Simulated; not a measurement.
C4H7B2N: results and run times by method

C4H7B2N (SMILES BC1=CC=CB1N) has 14 atoms, and is taken here as neutral and with spin multiplicity 1. A run at the CCSD(T)/def2-SVP level (133 basis functions) took 68 s, on 2 threads of an AMD EPYC (Zen 3).

Neighbour distances include: C–C 1.36 to 1.48 Å, B–N 1.39 Å, B–C 1.52 to 1.59 Å, N–H 1.01 to 1.02 Å. Single points, computed with an electronic-structure code. Hardware for each run: 2 threads of an AMD EPYC (Zen 3).

Method   Basis                       Energy (hartree)  Correlation energy (hartree)  Wall time  Notes
MP2      def2-TZVPP (315 functions)  −260.49077        −1.02676                      31 s       7 frozen orbitals
CCSD(T)  def2-SVP (133 functions)    −260.11829        −0.93952                      68 s       7 frozen orbitals

No cost ratio is given, since the runs differ in settings.

Another geometry was used too. Neighbour distances include: C–C 1.34 to 1.46 Å, B–N 1.38 Å, B–C 1.53 to 1.59 Å, N–H 1.01 Å. Single point, run with an electronic-structure code. Settings: def2-SVP (133 functions); no search from other starts. r²SCAN-D4 took 6.6 s on 2 threads of an AMD EPYC (Zen 3). Result: energy −260.72890 hartree, HOMO–LUMO gap 2.65 eV.

The CCSD(T)/def2-SVP run was launched with:
    dft run input.yaml --threads 2 --pin off --max-ram 5220MiB --events-out events.jsonl --progress --plain --runs-dir runs

Each time is the wall time of a single run on a host shared with other jobs, which makes it rough. The program was a development build of December 2026, and later builds may differ in speed. Unless noted, its times include a search for a lower state from other starts. The results hold for the settings shown, and need not be converged.
